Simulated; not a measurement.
# The cost of calculations on Zn2N2H6

Zn2N2H6 has 10 atoms, and is taken here as neutral and with spin multiplicity 3, which need not be its ground state. A run at the PBE0-D4/def2-TZVP level (194 basis functions) took 23 s, on 4 threads of an Arm Neoverse V1. Every run below took under a minute.

Neighbour distances: Zn–Zn 2.90 Å, Zn–N 2.03 Å, Zn–H 1.56 Å, N–H 1.02 Å. Single points, run with an electronic-structure code. Settings: def2-TZVP (194 functions); unrestricted; no search from other starts. Hardware for each run: 4 threads of an Arm Neoverse V1.

| Method | Energy (hartree) | Wall time | Notes |
| --- | --- | --- | --- |
| PBE-D4 | −3671.15755 | 6.0 s | started from an earlier run |
| r²SCAN-D4 | −3671.73356 | 15 s | started from an earlier run |
| PBE0-D4 | −3671.18046 | 23 s |  |

No ratio to PBE-D4 is drawn for r²SCAN-D4 or PBE0-D4, because of different settings or a start from an earlier run.

The PBE0-D4 run was launched with `dft run in.yaml --threads 4 --pin off --events-out ev --progress --plain --max-ram 3916MiB`.

Times are wall-clock times, each measured once on a shared host, where other jobs can slow it. The program was a development build of December 2026, and later builds may differ in speed. The results hold for the settings shown, and need not be converged.
